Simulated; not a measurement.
# How long does r²SCAN take for TiH3O3Cl?

TiH3O3Cl has 8 atoms, and is taken here as neutral and with spin multiplicity 3, which need not be its ground state. A run at the r²SCAN-D4/def2-SVP level (106 basis functions) took 5.1 s, on 2 threads of an Intel Xeon 6975P-C (Granite Rapids).

Neighbour distances: Ti–Cl 2.32 Å, Ti–O 1.69 to 1.72 Å, Ti–H 1.66 Å, O–H 0.96 Å. Single points, computed with an electronic-structure code. Settings: unrestricted. Each one ran with 2 threads of an Intel Xeon 6975P-C (Granite Rapids).
- r²SCAN-D4 (def2-SVP, 106 functions; no search from other starts): 5.1 s; energy −1536.56596 hartree
- HF (STO-3G, 45 functions): 1.0 s; energy −1517.81395 hartree

No cost ratio is given, since the runs differ in settings.

The r²SCAN-D4/def2-SVP run was launched with `dft run input.yaml --threads 2 --pin off --max-ram 5220MiB --events-out events.jsonl --progress --plain --runs-dir runs`.

Each time is the wall time of a single run on a host shared with other jobs, which makes it rough. The program was a development build of December 2026, and later builds may differ in speed. Unless noted, its times include a search for a lower state from other starts. The results hold for the settings shown, and need not be converged.
